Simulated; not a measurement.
# Timings for CH7AsOSi: PBEsol and B97

CH7AsOSi has 11 atoms, and is taken here with a charge of +1 and with spin multiplicity 2. A run at the B97/cc-pVTZ level (235 basis functions) finished in 23 s, on 4 threads of an Arm Neoverse V2. Every run below took under a minute.

Neighbour distances include: Si–As 2.36 Å, Si–C 1.89 Å, C–O 1.42 Å, As–H 1.52 Å. Single points, run with an electronic-structure code. Hardware for each run: 4 threads of an Arm Neoverse V2.

| Method | Basis | Energy (hartree) | Wall time | Notes |
| --- | --- | --- | --- | --- |
| PBEsol-D3(BJ) | def2-SVPD (161 functions) | −2638.96798 | 23 s | restricted open-shell; density fitting |
| B97 | cc-pVTZ (235 functions) | −2642.47351 | 23 s | unrestricted; also forces |

No ratio is drawn from the two times, since the runs differ in settings.

The B97/cc-pVTZ run was launched with `dft run in.yaml --threads 4 --pin off --events-out ev --progress --plain --max-ram 10444MiB`.

Each time is the wall time of a single run on a shared host, where other jobs can slow it. The program was a development build of December 2026, and later builds may differ in speed. Unless noted, its times include a search for a lower state from other starts. Results belong to these settings; their convergence is not shown here.
